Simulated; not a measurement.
# Timings for C2H6AlLiO: HF and r²SCAN

C2H6AlLiO has 11 atoms, and is taken here as neutral and with spin multiplicity 1. A run at the r²SCAN-D4/def2-SVP level (99 basis functions) took 2.3 s, on 2 threads of an Arm Neoverse V1.

Neighbour distances include: Al–O 1.68 Å, C–O 1.55 Å, C–C 1.51 Å, Li–O 1.82 Å. Single points, run with an electronic-structure code. Each one ran with 2 threads of an Arm Neoverse V1.

| Method | Basis | Energy (hartree) | Wall time | Notes |
| --- | --- | --- | --- | --- |
| r²SCAN-D4 | def2-SVP (99 functions) | −404.66821 | 2.3 s | no search from other starts |
| HF | STO-3G (35 functions) | −398.52045 | 0.16 s |  |

No cost ratio is given, since the runs differ in settings.

The r²SCAN-D4/def2-SVP run was launched with `dft run input.yaml --threads 2 --pin off --max-ram 4350MiB --events-out events.jsonl --progress --plain --runs-dir runs`.

Times are wall-clock times, each measured once on a host shared with other jobs, which makes it rough. The program was a development build of December 2026, and later builds may differ in speed. Unless noted, its times include a search for a lower state from other starts. The results hold for the settings shown, and need not be converged.
